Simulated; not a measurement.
The cost of calculations on GaSiPH2F2

GaSiPH2F2 (SMILES [F][Ga+][Si-](F)P) has 7 atoms, and is taken here as neutral and with spin multiplicity 1. A run at the r²SCAN-D4/def2-SVP level (106 basis functions) took 1.1 s, on 2 threads of an Intel Xeon 6975P-C (Granite Rapids). Every run below took under ten seconds.

Neighbour distances include: Ga–Si 2.68 Å, Ga–F 1.80 Å, Si–P 2.27 Å, Si–F 1.66 Å. Single points, run with an electronic-structure code. Hardware for each run: 2 threads of an Intel Xeon 6975P-C (Granite Rapids).

Method     Basis                     Energy (hartree)  HOMO–LUMO gap (eV)  Wall time  Notes
r²SCAN-D4  def2-SVP (106 functions)  −2755.90070       2.13                1.1 s      no search from other starts
HF         STO-3G (48 functions)     −2720.55851       –                   0.46 s

No cost ratio is given, since the runs differ in settings.

The r²SCAN-D4/def2-SVP run was launched with:
    dft run input.yaml --threads 2 --pin off --max-ram 4350MiB --events-out events.jsonl --progress --plain --runs-dir runs

Times are wall-clock times, each measured once on a shared host, where other jobs can slow it. The program was a development build of December 2026, and later builds may differ in speed. Unless noted, its times include a search for a lower state from other starts. The results hold for the settings shown, and need not be converged.
